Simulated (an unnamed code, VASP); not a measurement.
How long does r²SCAN take for Sn4PH3Se8?

The system is a slab of composition Sn4PH3Se8. A run at the r²SCAN level (16 atoms, 4×4×1 k mesh) took 87 min in VASP, with 1 MPI rank on an Intel Xeon.

Cell: 16 atoms, edges of 7.622, 7.622 and 22.642 Å, angles of 90°, 90° and 120°. Single point with forces and stress, run with VASP 6.6.1. Settings: plane waves to 440 eV with PAW (H, P, Se, Sn_d); a 4×4×1 k mesh; no spin polarisation. r²SCAN took 87 min with 1 MPI rank on an Intel Xeon. Result: gap 1.10 eV, largest force 0.137 eV/Å.

The time of r²SCAN includes a first step with PBE, which took 28 min.

Cell: 16 atoms, edges of 7.622, 7.622 and 22.642 Å, angles of 90°, 90° and 120°. Its atoms' positions may differ from those above. Single point with forces and fields on a grid, computed with the unnamed code. Settings: plane waves to 420 eV with PAW; a 4×4×1 k mesh; no spin polarisation; PBE. Result: gap 0.93 eV, largest force 0.840 eV/Å.

The forces show that the atoms are well away from equilibrium.

Each step of the r²SCAN run was launched with:
    mpirun -np 1 vasp_std > vasp.out

Times are wall-clock times, each measured once on a host shared with other jobs, which makes it rough. The unnamed code was a development build of December 2026. Gaps lie between the cell's highest filled and lowest empty level on the k mesh. Results belong to these settings; their convergence is not shown here.
